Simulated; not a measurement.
C2H5B2N: results and run times by method

C2H5B2N has 10 atoms, and is taken here as neutral and with spin multiplicity 1. A run at the CCSD(T)/def2-TZVPP level (225 basis functions) took 2.4 min, on 2 threads of an Arm Neoverse V1. Every run below took under five minutes.

Neighbour distances include: C–N 1.30 to 1.49 Å, B–N 1.93 Å, B–C 1.52 to 1.59 Å, B–B 1.65 Å. Single points, computed with an electronic-structure code. Hardware for each run: 2 threads of an Arm Neoverse V1.

Method        Basis                       Energy (hartree)  Correlation energy (hartree)  HOMO–LUMO gap (eV)  Dipole (D)  Wall time  Notes
LDA           def2-TZVPP (225 functions)  −181.87197        –                             2.60                –           1.8 s
BLYP-D4       def2-TZVPP (225 functions)  −183.56541        –                             2.79                –           3.4 s
B97M-V        def2-TZVPP (225 functions)  −183.64659        –                             3.31                –           14 s
r²SCAN-D4     def2-TZVPP (225 functions)  −183.51260        –                             3.28                1.03        6.5 s      also forces
CAM-B3LYP-D4  def2-TZVPP (225 functions)  −183.52436        –                             7.51                –           4.5 s
HSE06-D4      def2-TZVPP (225 functions)  −183.38756        –                             4.25                –           4.2 s
PBE0-D4       def2-TZVPP (225 functions)  −183.39911        –                             5.04                –           3.7 s
PBE-QIDH      def2-TZVPP (225 functions)  −183.35951        –                             –                   –           8.0 s      5 frozen orbitals
MP2           def2-QZVPP (435 functions)  −183.18738        −0.75785                      –                   –           37 s       5 frozen orbitals
RPA@PBE       def2-TZVPP (225 functions)  −183.56674        −1.19550                      –                   –           7.5 s      5 frozen orbitals
CCSD(T)       def2-TZVPP (225 functions)  −183.20590        −0.78449                      –                   –           2.4 min    5 frozen orbitals

On like hardware and at like settings, PBE-QIDH/def2-TZVPP took about 4.5 times as long as LDA/def2-TZVPP, RPA@PBE/def2-TZVPP about 4.2 times and CCSD(T)/def2-TZVPP about 79 times. No ratio to LDA/def2-TZVPP is drawn for r²SCAN-D4/def2-TZVPP or MP2/def2-QZVPP, since the runs differ in settings.

The CCSD(T)/def2-TZVPP run was launched with:
    dft run in.yaml --threads 2 --pin off --events-out ev --progress --plain --max-ram 4352MiB

Each time is the wall time of a single run on a shared host, where other jobs can slow it. The times of the program are those of a development build of December 2026. Unless noted, its times include a search for a lower state from other starts. Results belong to these settings; their convergence is not shown here.
